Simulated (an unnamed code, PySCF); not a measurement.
# Timings for CH10Ge2Si: r²SCAN, CCSD(T) and more

CH10Ge2Si (SMILES C[SiH2][GeH2][GeH3]) has 14 atoms, and is taken here as neutral and with spin multiplicity 1. A run at the CCSD(T)/def2-SVP level (146 basis functions) needed 28 s in the unnamed code, on 4 threads of an Arm Neoverse V2.

Neighbour distances include: Ge–Ge 2.44 Å, Ge–Si 2.39 Å, Si–C 1.89 Å, Ge–H 1.54 to 1.55 Å. Single points, computed with the unnamed code. Each run used 4 threads of an Arm Neoverse V2.
- MP2 (def2-TZVPP, 309 functions; 24 frozen orbitals): 7.8 s; energy −4484.23277 hartree, correlation energy −0.83735 hartree
- CCSD(T) (def2-SVP, 146 functions; 24 frozen orbitals): 28 s; energy −4483.51796 hartree, correlation energy −0.79851 hartree

No cost ratio is given, since the runs differ in settings.

Another geometry was used too. Neighbour distances include: Ge–Ge 2.39 Å, Ge–Si 2.36 Å, Si–C 1.90 Å, Ge–H 1.50 to 1.52 Å. TDDFT calculation with polarisability, computed with PySCF 2.14.0 (with in-house routines). Settings: def2-SVPD (200 functions); density fitting; PBE0 (6 singlets and 2 triplets). Result: lowest singlet excitation 6.75 eV, HOMO–LUMO gap 7.64 eV.

Neighbour distances include: Ge–Ge 2.39 Å, Ge–Si 2.36 Å, Si–C 1.90 Å, Ge–H 1.50 to 1.52 Å. Single point, computed with the unnamed code. Settings: def2-SVP (146 functions); no search from other starts. r²SCAN-D4 took 2.1 s on 4 threads of an Arm Neoverse V2. Result: energy −4486.91733 hartree.

The CCSD(T)/def2-SVP run was launched with `dft run input.yaml --threads 4 --pin off --max-ram 7830MiB --events-out events.jsonl --progress --plain --runs-dir runs`.

Each time is the wall time of a single run on a host shared with other jobs, which makes it rough. The times of the unnamed code are those of a development build of December 2026. Unless noted, its times include a search for a lower state from other starts. Results belong to these settings; their convergence is not shown here.
